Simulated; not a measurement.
# Si2HOF: results and run times by method

Si2HOF (SMILES O=[Si](F)[SiH]) has 5 atoms, and is taken here as neutral and with spin multiplicity 3, which need not be its ground state. A run at the r²SCAN-D4/def2-SVP level (69 basis functions) needed 3.3 s, on 1 thread of an Intel Xeon at 2.7 GHz. Every run below took under ten seconds.

Neighbour distances: Si–Si 2.23 Å, Si–F 1.62 Å, Si–O 1.51 Å, Si–H 1.48 Å. Single points, computed with an electronic-structure code. Settings: unrestricted. Each run used 1 thread of an Intel Xeon at 2.7 GHz.
- r²SCAN-D4 (def2-SVP, 69 functions; no search from other starts): 3.3 s; energy −754.17752 hartree
- HF (STO-3G, 29 functions): 0.92 s; energy −743.54217 hartree

No cost ratio is given, since the runs differ in settings. ⟨S²⟩ of the unrestricted determinant reaches 2.42, against 2.00 for a pure spin state.

The r²SCAN-D4/def2-SVP run was launched with `dft run input.yaml --threads 1 --pin off --max-ram 2610MiB --events-out events.jsonl --progress --plain --runs-dir runs`.

Each time is the wall time of a single run on a host shared with other jobs, which makes it rough. The program was a development build of December 2026, and later builds may differ in speed. Unless noted, its times include a search for a lower state from other starts. Results belong to these settings; their convergence is not shown here.
